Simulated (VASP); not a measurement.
# The cost of calculations on MgCd5Te6

The system is a crystal of composition MgCd5Te6. A run at the r²SCAN level (12 atoms, 6×6×2 k mesh) finished in 30 min in VASP, with 1 MPI rank on an AMD EPYC (Zen 5).

Cell: 12 atoms, space group P3m1, edges of 4.664, 4.664 and 22.891 Å, angles of 90°, 90° and 120°, 35.94 Å³ per atom. Single points with forces and stress, computed with VASP 6.6.1. Settings: a 6×6×2 k mesh; no spin polarisation.
- PBE (plane waves to 520 eV with PAW (Cd, Mg, Te)): 15 min with 1 MPI rank on an Intel Xeon Platinum 8259CL (Cascade Lake); gap 0.79 eV, pressure 0.1 GPa, largest force 0.021 eV/Å
- r²SCAN (plane waves to 660 eV with PAW (Cd, Mg, Te)): 30 min with 1 MPI rank on an AMD EPYC (Zen 5); gap 1.29 eV, pressure −0.9 GPa, largest force 0.012 eV/Å

No ratio is drawn from the two times, since the runs differ in hardware and settings. The time of r²SCAN includes a first step with PBE, which took 8.4 min.

Each step of the r²SCAN run was launched with `mpirun -np 1 vasp_std > vasp.out`.

Each time is the wall time of a single run on a host shared with other jobs, which makes it rough. Gaps are read on the k mesh, which can miss the band edges. Results belong to these settings; their convergence is not shown here.
